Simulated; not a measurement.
What PBE and CCSD(T) cost for CHMg

CHMg has 3 atoms, and is taken here as neutral and with spin multiplicity 4, which need not be its ground state. A run at the CCSD(T)/def2-QZVPP level (150 basis functions) finished in 4.8 s, on 4 threads of an Arm Neoverse V1.

Neighbour distances: Mg–C 2.10 Å, Mg–H 1.70 Å. Single points, run with an electronic-structure code. Settings: def2-QZVPP (150 functions); unrestricted.

Method   Energy (hartree)  Correlation energy (hartree)  Wall time  Hardware                    Notes
BLYP     −238.58470        –                             3.3 s      1 thread, Arm Neoverse V1
PBE      −238.41066        –                             2.9 s      1 thread, Arm Neoverse V1
B97M-V   −238.56126        –                             10 s       1 thread, Arm Neoverse V1
r²SCAN   −238.54850        –                             7.0 s      1 thread, Arm Neoverse V1
HF       −237.93729        –                             1.8 s      1 thread, Arm Neoverse V1
B3LYP    −238.61677        –                             4.3 s      1 thread, Arm Neoverse V1
PBE0     −238.43685        –                             3.7 s      1 thread, Arm Neoverse V1
ωB97M-V  −238.56350        –                             11 s       1 thread, Arm Neoverse V1
B2PLYP   −238.44519        –                             6.0 s      1 thread, Arm Neoverse V1   6 frozen orbitals
CCSD(T)  −238.09160        −0.15430                      4.8 s      4 threads, Arm Neoverse V1  6 frozen orbitals

No ratio to PBE is drawn for the higher levels, because of different hardware or searches for a lower state.

The CCSD(T) run was launched with:
    dft run in.yaml --threads 4 --pin off --events-out ev --progress --plain --max-ram 9574MiB

Each time is the wall time of a single run on a shared host, where other jobs can slow it. The program was a development build of December 2026, and later builds may differ in speed. Unless noted, its times include a search for a lower state from other starts. The results hold for the settings shown, and need not be converged.
